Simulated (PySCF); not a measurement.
Timings for C4H11AsO: PBE, PBE0 and more

C4H11AsO (SMILES COCC[AsH]C) has 17 atoms, and is taken here as neutral and with spin multiplicity 1. An NMR calculation at the PBE0/pcSseg-1 level (181 basis functions) finished in 37 s in PySCF, on 1 thread of an Intel Xeon at 2.7 GHz. Every run below took under a minute.

Neighbour distances include: C–As 1.97 to 1.99 Å, C–O 1.40 to 1.41 Å, C–C 1.52 Å, As–H 1.52 Å. NMR calculations, computed with PySCF 2.14.0 (with in-house routines). Settings: pcSseg-1 (181 functions); density fitting. Hardware for each run: 1 thread of an Intel Xeon at 2.7 GHz.

Method  Mean C shielding (ppm)  Mean H shielding (ppm)  HOMO–LUMO gap (eV)  Wall time  Notes
BLYP    133.6                   29.18                   5.42                49 s       also field gradients
PBE     139.5                   29.02                   5.48                43 s
PBE0    145.9                   29.20                   7.43                37 s       also field gradients

No ratio to PBE is drawn for PBE0, since the runs differ in settings.

Times are wall-clock times, each measured once on a shared host, where other jobs can slow it. Results belong to these settings; their convergence is not shown here.
